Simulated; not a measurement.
# How long does r²SCAN take for B2SbN?

The system is a crystal of composition B2SbN. A run at the r²SCAN level (8 atoms, 8×8×6 k mesh) finished in 75 s, on 4 threads of an AMD EPYC (Zen 3). Every run below took under five minutes.

Cell: 8 atoms, space group Cm, edges of 5.365, 5.365 and 5.601 Å, angles of 99.2°, 99.2° and 34.8°, 11.34 Å³ per atom. Single points with forces, stress and bands on a path, run with an electronic-structure code. Settings: an 8×8×6 k mesh; no spin polarisation. Each one ran with 4 threads of an AMD EPYC (Zen 3).

| Method | Basis | Gap (eV) | Pressure (GPa) | Largest force (eV/Å) | Wall time |
| --- | --- | --- | --- | --- | --- |
| PBE | PAW, 420 eV | none | 1.5 | 0.247 | 53 s |
| r²SCAN | PAW, 500 eV | none | 0.0 | 0.015 | 75 s |

No ratio is drawn from the two times, since the runs differ in settings.

Starting cell: 8 atoms, space group Cm, edges of 5.371, 5.371 and 5.634 Å, angles of 99.1°, 99.1° and 34.7°, 11.41 Å³ per atom. Relaxation of cell and atoms, computed with an electronic-structure code. Further output: fields on a grid. Settings: plane waves to 500 eV with PAW; an 8×8×4 k mesh; no spin polarisation. r²SCAN took 3.5 min on 4 threads of an AMD EPYC (Zen 3). Result: relaxed volume 11.34 Å³/atom, no gap.

The r²SCAN (single point) run was launched with `dft run input.yaml --threads 4 --pin off --max-ram 6451MiB --backend cpu --events-out ev --progress --plain --runs-dir out`.

Times are wall-clock times, each measured once on a shared host, where other jobs can slow it. The program was a development build of December 2026, and later builds may differ in speed. The results hold for the settings shown, and need not be converged.
